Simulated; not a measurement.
# Timings for LaSn7O16: PBE, HSE06 and more

The system is a supercell of composition LaSn7O16. A run at the HSE06 level (24 atoms, 1×1×1 shifted k mesh) took 65 s, on 8 threads of an Arm Neoverse V1, building on an earlier run. Every run below took under five minutes.

Cell: 24 atoms, edges of 6.827, 6.827 and 6.476 Å, angles of 90°, 12.58 Å³ per atom. Single points with forces, computed with an electronic-structure code. Settings: a 1×1×1 shifted k mesh; spin-polarised; total moment held. Hardware for each run: 8 threads of an Arm Neoverse V1.
- PBE (plane waves to 550 eV with PAW (an earlier set)): 6.4 s; gap 0.18 eV, largest force 0.014 eV/Å, net moment 1.00 μB
- r²SCAN (plane waves to 500 eV with PAW (an earlier set)): 9.8 s; gap 0.26 eV, largest force 0.354 eV/Å, net moment 1.00 μB
- HSE06 (plane waves to 420 eV with PAW (an earlier set); started from an earlier run; also populations, field gradients and analysis of states): 65 s; gap 1.29 eV, largest force 0.912 eV/Å, net moment 1.00 μB

No ratio to PBE is drawn for r²SCAN or HSE06, since the runs differ in settings. At one k point in this cell, the results of HSE06 may be off.

The HSE06 run was launched with `dft run input.yaml --threads 8 --pin off --max-ram 18841MiB --backend cpu --events-out ev --progress --plain --runs-dir out`.

Times are wall-clock times, each measured once on a host shared with other jobs, which makes it rough. The times of the program are those of a development build of December 2026. With spin, its times can include a search for a lower state. Gaps lie between the cell's highest filled and lowest empty level on the k mesh. The 1×1×1 mesh is coarse, and a denser one would cost more. Results belong to these settings; their convergence is not shown here.
